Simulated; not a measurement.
# The cost of calculations on KSiH3

The system is a crystal of composition KSiH3. A run at the r²SCAN level (20 atoms, 4×6×5 k mesh) took 81 s, on 1 thread of an Arm Neoverse V2.

Cell: 20 atoms, space group Pnma, edges of 8.771, 5.301 and 6.877 Å, angles of 90°, 15.99 Å³ per atom. Single points with forces and stress, run with an electronic-structure code. Settings: no spin polarisation. Hardware for each run: 1 thread of an Arm Neoverse V2.

| Method | Basis | k mesh | Gap (eV) | Pressure (GPa) | Largest force (eV/Å) | Wall time | Notes |
| --- | --- | --- | --- | --- | --- | --- | --- |
| PBE | PAW, 420 eV | 2×4×4 | 2.48 | 0.9 | 0.338 | 16 s |  |
| r²SCAN | PAW, 500 eV | 4×6×5 | 2.72 | 0.0 | 0.038 | 81 s | also populations, fields on a grid and field gradients |

No ratio is drawn from the two times, since the runs differ in settings.

The r²SCAN run was launched with `dft run input.yaml --threads 1 --pin off --max-ram 2560MiB --backend cpu --events-out ev --progress --plain --runs-dir out`.

Each time is the wall time of a single run on a host shared with other jobs, which makes it rough. The program was a development build of December 2026, and later builds may differ in speed. Gaps are read on the k mesh, which can miss the band edges. Results belong to these settings; their convergence is not shown here.
